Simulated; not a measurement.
# How long does HSE06 take for NiSi95C96?

The system is a supercell of composition NiSi95C96 with a charge of −1 per cell. A run at the HSE06 level (192 atoms, 1×1×1 shifted k mesh) needed 3.1 min, on one NVIDIA GB200 GPU and 8 threads of an Arm Neoverse V2. Every run below took under five minutes.

Cell: 192 atoms, edges of 12.312, 15.994 and 10.076 Å, angles of 90°, 10.33 Å³ per atom. Single point with forces, populations and analysis of states, computed with an electronic-structure code. Settings: plane waves to 420 eV with PAW; a 1×1×1 shifted k mesh; spin-polarised; symmetry off. HSE06 took 3.1 min on one NVIDIA GB200 GPU and 8 threads of an Arm Neoverse V2. Result: largest force 0.234 eV/Å.

At one k point in this cell, the results of HSE06 may be off.

Starting cell: 192 atoms, edges of 12.312, 15.994 and 10.076 Å, angles of 90°, 10.33 Å³ per atom. Its atoms' positions may differ from those above. Relaxation of the atoms, computed with an electronic-structure code. Further output: populations. Settings: plane waves to 420 eV with PAW; a 1×1×1 shifted k mesh; spin-polarised; symmetry off. PBEsol took 11 s on one NVIDIA GB200 GPU and 8 threads of an Arm Neoverse V2. Result: gap 0.71 eV, net moment 3.00 μB.

The HSE06 run was launched with `dft run in.yaml --threads 8 --pin off --max-ram 118750MiB --runs-dir r --events-out ev --progress --plain --backend cuda --devices 0, --max-vram 170GiB`.

Times are wall-clock times, each measured once on a host shared with other jobs, which makes it rough. Other jobs may have used the GPU too. The program was a development build of December 2026, and later builds may differ in speed. With spin, its times can include a search for a lower state. Gaps lie between the cell's highest filled and lowest empty level on the k mesh. The results hold for the settings shown, and need not be converged.
